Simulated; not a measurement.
# HfB11N12 at 2 levels of theory: results, times and hardware

The system is a supercell of composition HfB11N12 with a charge of −1 per cell. A run at the HSE06 level (24 atoms, 1×1×1 shifted k mesh) finished in 4.9 s, on one NVIDIA H100 GPU and 4 threads of an AMD EPYC 7R13 (Zen 3). Every run below took under ten seconds.

Cell: 24 atoms, edges of 5.099, 5.099 and 7.649 Å, angles of 60°, 5.86 Å³ per atom. Single points with forces, populations and analysis of states, run with an electronic-structure code. Settings: a 1×1×1 shifted k mesh; no spin polarisation; symmetry off.

| Method | Basis | Gap (eV) | Largest force (eV/Å) | Wall time | Hardware |
| --- | --- | --- | --- | --- | --- |
| r²SCAN | PAW, 500 eV | 1.72 | 0.396 | 4.2 s | 4 threads, AMD EPYC 7R13 (Zen 3) |
| HSE06 | PAW, 420 eV | 2.57 | 0.270 | 4.9 s | 1 × NVIDIA H100 + 4 threads, AMD EPYC 7R13 (Zen 3) |

No ratio is drawn from the two times, since the runs differ in hardware and settings. At one k point in this cell, the results of HSE06 may be off.

The HSE06 run was launched with `dft run in.yaml --threads 4 --pin off --max-ram 42750MiB --runs-dir r --events-out ev --progress --plain --backend cuda --devices 0, --max-vram 37GiB`.

Each time is the wall time of a single run on a shared host, where other jobs can slow it. Other jobs may have used the GPU too. The times of the program are those of a development build of December 2026. Gaps lie between the cell's highest filled and lowest empty level on the k mesh. The 1×1×1 mesh is coarse, and a denser one would cost more. Results belong to these settings; their convergence is not shown here.
